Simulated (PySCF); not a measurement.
# What ωB97X-D and PBE0 cost for C7H10NOP

C7H10NOP (SMILES CC[PH](=O)c1ccncc1) has 20 atoms, and is taken here as neutral and with spin multiplicity 1. An NMR calculation at the PBE0/pcSseg-1 level (227 basis functions) took 47 s in PySCF, on 1 thread of an Arm Neoverse V1. Every run below took under a minute.

Neighbour distances include: P–O 1.50 Å, C–P 1.82 Å, C–N 1.33 Å, C–C 1.39 to 1.52 Å. NMR calculations, run with PySCF 2.14.0 (with in-house routines). Settings: pcSseg-1 (227 functions); density fitting. Each one ran with 1 thread of an Arm Neoverse V1.
- PBE0 (continuum solvent, chloroform; also field gradients): 47 s; mean C shielding 77.0 ppm, mean H shielding 26.46 ppm, HOMO–LUMO gap 6.24 eV
- ωB97X-D: 59 s; mean C shielding 76.6 ppm, mean H shielding 26.71 ppm, HOMO–LUMO gap 9.75 eV

No cost ratio is given, since the runs differ in settings.

Times are wall-clock times, each measured once on a shared host, where other jobs can slow it. The results hold for the settings shown, and need not be converged.
